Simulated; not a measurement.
# The cost of calculations on C2H6ClNOSi

C2H6ClNOSi (SMILES C=C[Si](N)(O)Cl) has 12 atoms, and is taken here as neutral and with spin multiplicity 1. A run at the CCSD(T)/def2-TZVPP level (292 basis functions) needed 5.5 s, on one NVIDIA H100 GPU and 2 threads of an AMD EPYC 7R13 (Zen 3). Every run below took under ten seconds.

Neighbour distances include: Si–Cl 2.06 Å, Si–O 1.64 Å, Si–N 1.70 Å, Si–C 1.85 Å. Single points, run with an electronic-structure code. Each run used one NVIDIA H100 GPU and 2 threads of an AMD EPYC 7R13 (Zen 3).

| Method | Basis | Energy (hartree) | Correlation energy (hartree) | HOMO–LUMO gap (eV) | Dipole (D) | Wall time | Notes |
| --- | --- | --- | --- | --- | --- | --- | --- |
| PBE-D4 | def2-TZVPP (292 functions) | −959.15316 | – | 4.73 | 2.92 | 4.5 s | also forces |
| r²SCAN-D4 | def2-TZVPP (292 functions) | −959.57034 | – | 5.26 | 3.02 | 3.7 s | also forces |
| B3LYP-D4 | def2-TZVPP (292 functions) | −959.79415 | – | 6.70 | 3.01 | 2.4 s | also forces |
| PBE0-D4 | def2-TZVPP (292 functions) | −959.23181 | – | 7.17 | – | 2.6 s |  |
| ωB97X-V | def2-TZVPP (292 functions) | −959.55708 | – | 11.87 | – | 3.4 s |  |
| B2PLYP | def2-TZVPP (292 functions) | −959.32699 | – | – | – | 4.1 s | 14 frozen orbitals |
| MP2 | def2-QZVPP (548 functions) | −958.42453 | −1.16492 | – | – | 4.1 s | 14 frozen orbitals |
| CCSD(T) | def2-TZVPP (292 functions) | −958.40020 | −1.17257 | – | – | 5.5 s | 14 frozen orbitals |

No ratio to PBE-D4/def2-TZVPP is drawn for the higher levels, because of different settings or a GPU on a shared host.

The CCSD(T)/def2-TZVPP run was launched with `dft run in.yaml --threads 2 --pin off --events-out ev --progress --plain --max-ram 22528MiB --backend cuda --devices 0, --max-vram 18GiB`.

Each time is the wall time of a single run on a host shared with other jobs, which makes it rough. Other jobs may have used the GPU too. The times of the program are those of a development build of December 2026. Unless noted, its times include a search for a lower state from other starts. Results belong to these settings; their convergence is not shown here.
